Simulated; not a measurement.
# The cost of calculations on CH6AlSSi

CH6AlSSi (SMILES C[SiH2][Al+][SH]) has 10 atoms, and is taken here with a charge of +1 and with spin multiplicity 1. A run at the r²SCAN-D4/def2-SVP level (98 basis functions) took 1.9 s, on 2 threads of an Arm Neoverse V1. Every run below took under ten seconds.

Neighbour distances include: Al–S 2.16 Å, Al–Si 2.46 Å, Si–C 1.91 Å, S–H 1.34 Å. Single points, computed with an electronic-structure code. Hardware for each run: 2 threads of an Arm Neoverse V1.
- r²SCAN-D4 (def2-SVP, 98 functions; no search from other starts): 1.9 s; energy −971.17007 hartree
- HF (STO-3G, 38 functions): 0.14 s; energy −958.60111 hartree

No ratio is drawn from the two times, since the runs differ in settings.

The r²SCAN-D4/def2-SVP run was launched with `dft run input.yaml --threads 2 --pin off --max-ram 4350MiB --events-out events.jsonl --progress --plain --runs-dir runs`.

Times are wall-clock times, each measured once on a shared host, where other jobs can slow it. The times of the program are those of a development build of December 2026. Unless noted, its times include a search for a lower state from other starts. Results belong to these settings; their convergence is not shown here.
